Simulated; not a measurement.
# C4H13B2N: results and run times by method

C4H13B2N (SMILES BNBCC(C)C) has 20 atoms, and is taken here as neutral and with spin multiplicity 1. A run at the CCSD(T)/def2-SVP level (163 basis functions) took 1.7 min, on 2 threads of an Arm Neoverse V2. Every run below took under five minutes.

Neighbour distances include: C–C 1.53 to 1.54 Å, B–N 1.42 to 1.43 Å, B–C 1.58 Å, N–H 1.02 Å. Single points, run with an electronic-structure code. Each one ran with 2 threads of an Arm Neoverse V2.
- MP2 (def2-TZVPP, 399 functions; 7 frozen orbitals): 23 s; energy −264.14771 hartree, correlation energy −1.11749 hartree
- CCSD(T) (def2-SVP, 163 functions; 7 frozen orbitals): 1.7 min; energy −263.78068 hartree, correlation energy −1.03469 hartree

No cost ratio is given, since the runs differ in settings.

Another geometry was used too. Neighbour distances include: C–C 1.53 to 1.54 Å, B–N 1.41 Å, B–C 1.59 Å, N–H 1.01 Å. Single point, computed with an electronic-structure code. Settings: def2-SVP (163 functions); no search from other starts. r²SCAN-D4 took 4.2 s on 2 threads of an Arm Neoverse V2. Result: energy −264.40082 hartree.

The CCSD(T)/def2-SVP run was launched with `dft run input.yaml --threads 2 --pin off --max-ram 5220MiB --events-out events.jsonl --progress --plain --runs-dir runs`.

Each time is the wall time of a single run on a host shared with other jobs, which makes it rough. The times of the program are those of a development build of December 2026. Unless noted, its times include a search for a lower state from other starts. The results hold for the settings shown, and need not be converged.
